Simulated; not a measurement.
# How long does r²SCAN take for Sc2Co3Si?

The system is a crystal of composition Sc2Co3Si. A run at the r²SCAN level (12 atoms, 8×8×4 k mesh) needed 6.8 s, on 4 threads of an AMD EPYC 9R45 (Zen 5).

Cell: 12 atoms, space group P6_3/mmc, edges of 4.945, 4.945 and 7.910 Å, angles of 90°, 90° and 120°, 13.96 Å³ per atom. Single points with forces and stress, computed with an electronic-structure code.

| Method | Basis | k mesh | Gap (eV) | Pressure (GPa) | Largest force (eV/Å) | Wall time | Hardware | Notes |
| --- | --- | --- | --- | --- | --- | --- | --- | --- |
| PBE | PAW, 420 eV | 6×6×2 | none | 28.7 | 8.593 | 64 s | 1 thread, Arm Neoverse V2 | spin-polarised; also populations |
| r²SCAN | PAW (an earlier set), 500 eV | 8×8×4 | none | 25.1 | 8.272 | 6.8 s | 4 threads, AMD EPYC 9R45 (Zen 5) | no spin polarisation |

No cost ratio is given, since the runs differ in hardware and settings. The forces show that the atoms are well away from equilibrium.

The r²SCAN run was launched with `dft run input.yaml --threads 4 --pin off --max-ram 10240MiB --backend cpu --events-out ev --progress --plain --runs-dir out`.

Each time is the wall time of a single run on a shared host, where other jobs can slow it. The times of the program are those of a development build of December 2026. Some runs may not have reached the lowest state. The results hold for the settings shown, and need not be converged.
